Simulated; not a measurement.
# Si35H36 at 3 levels of theory: results, times and hardware

Si35H36 has 71 atoms, and is taken here with a charge of +1 and with spin multiplicity 2. A run at the PBE0-D4/def2-TZVP level (1511 basis functions) took 1.7 min, on one NVIDIA H100 GPU and 11 threads of an AMD EPYC 7R13 (Zen 3). Every run below took under five minutes.

Neighbour distances: Si–Si 2.35 Å, Si–H 1.50 Å. Single points, computed with an electronic-structure code. Settings: def2-TZVP (1511 functions); unrestricted; no search from other starts; density fitting. Each one ran with one NVIDIA H100 GPU and 11 threads of an AMD EPYC 7R13 (Zen 3).

| Method | Energy (hartree) | Wall time | Notes |
| --- | --- | --- | --- |
| PBE-D4 | −10149.57097 | 35 s | started from an earlier run |
| HF | −10133.99609 | 63 s | started from an earlier run |
| PBE0-D4 | −10150.54005 | 1.7 min |  |

No ratio to PBE-D4 is drawn for PBE0-D4, since the runs differ in settings.

The PBE0-D4 run was launched with `dft run in.yaml --threads 11 --pin off --events-out ev --progress --plain --max-ram 174080MiB --backend cuda --devices 0, --max-vram 75GiB`.

Times are wall-clock times, each measured once on a shared host, where other jobs can slow it. The times of the program are those of a development build of December 2026. The results hold for the settings shown, and need not be converged.
